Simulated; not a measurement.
# C3H7BClN at 2 levels of theory: results, times and hardware

C3H7BClN (SMILES CCC#[N+][BH2-]Cl) has 13 atoms, and is taken here as neutral and with spin multiplicity 1. A run at the r²SCAN-D4/def2-SVP level (123 basis functions) took 2.4 s, on 2 threads of an Intel Xeon at 2.7 GHz. Every run below took under ten seconds.

Neighbour distances include: B–Cl 1.86 Å, C–N 1.15 Å, C–C 1.43 to 1.53 Å, B–N 1.48 Å. Single points, run with an electronic-structure code. Hardware for each run: 2 threads of an Intel Xeon at 2.7 GHz.
- r²SCAN-D4 (def2-SVP, 123 functions; no search from other starts): 2.4 s; energy −657.90955 hartree
- HF (STO-3G, 41 functions): 0.29 s; energy −649.01035 hartree

No ratio is drawn from the two times, since the runs differ in settings.

The r²SCAN-D4/def2-SVP run was launched with `dft run input.yaml --threads 2 --pin off --max-ram 4350MiB --events-out events.jsonl --progress --plain --runs-dir runs`.

Times are wall-clock times, each measured once on a shared host, where other jobs can slow it. The program was a development build of December 2026, and later builds may differ in speed. Unless noted, its times include a search for a lower state from other starts. The results hold for the settings shown, and need not be converged.
